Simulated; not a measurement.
# The cost of calculations on Si2H3SCl

Si2H3SCl (SMILES [SiH2]=[Si](S)Cl) has 7 atoms, and is taken here as neutral and with spin multiplicity 1. A geometry optimisation at the BHLYP/def2-SVP level (87 basis functions) needed 56 s, on 1 thread of an Arm Neoverse V1. Every run below took under five minutes.

Neighbour distances at the start include: Si–Cl 2.06 Å, Si–S 2.19 Å, Si–Si 2.23 Å, S–H 1.32 Å. Geometry optimisations, computed with an electronic-structure code. Settings: def2-SVP (87 functions).
- BLYP: 67 s on 1 thread of an AMD EPYC (Zen 3); energy −1438.72905 hartree, dipole 1.45 D
- BHLYP: 56 s on 1 thread of an Arm Neoverse V1; energy −1438.73385 hartree, dipole 1.28 D

No cost ratio is given, since the runs differ in hardware.

The BHLYP run was launched with `dft run input.yaml --threads 1 --pin off --max-ram 2048MiB --backend cpu --events-out ev --progress --plain --runs-dir out`.

Each time is the wall time of a single run on a host shared with other jobs, which makes it rough. The times of the program are those of a development build of December 2026. Unless noted, its times include a search for a lower state from other starts. Results belong to these settings; their convergence is not shown here.
